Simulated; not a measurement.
# ZrBr2: results and run times by method

The system is a crystal of composition ZrBr2. A run at the r²SCAN level (3 atoms, 12×12×6 k mesh) took 34 s, on 1 thread of an Intel Xeon Platinum 8488C (Sapphire Rapids).

Cell: 3 atoms, space group C2/m, edges of 3.496, 3.496 and 8.344 Å, angles of 103°, 103° and 60°, 28.43 Å³ per atom. Single points with forces and stress, computed with an electronic-structure code. Settings: a 12×12×6 k mesh; no spin polarisation. Each one ran with 1 thread of an Intel Xeon Platinum 8488C (Sapphire Rapids).
- PBE (plane waves to 420 eV with PAW; also bands on a path, DOS, Bader charges, populations and fields on a grid): 59 s; no gap, pressure 0.0 GPa, largest force 0.003 eV/Å
- r²SCAN (plane waves to 500 eV with PAW): 34 s; no gap, pressure −0.4 GPa, largest force 0.029 eV/Å

No cost ratio is given, since the runs differ in settings.

The r²SCAN run was launched with `dft run input.yaml --threads 1 --pin off --max-ram 2560MiB --backend cpu --events-out ev --progress --plain --runs-dir out`.

Times are wall-clock times, each measured once on a host shared with other jobs, which makes it rough. The program was a development build of December 2026, and later builds may differ in speed. The results hold for the settings shown, and need not be converged.
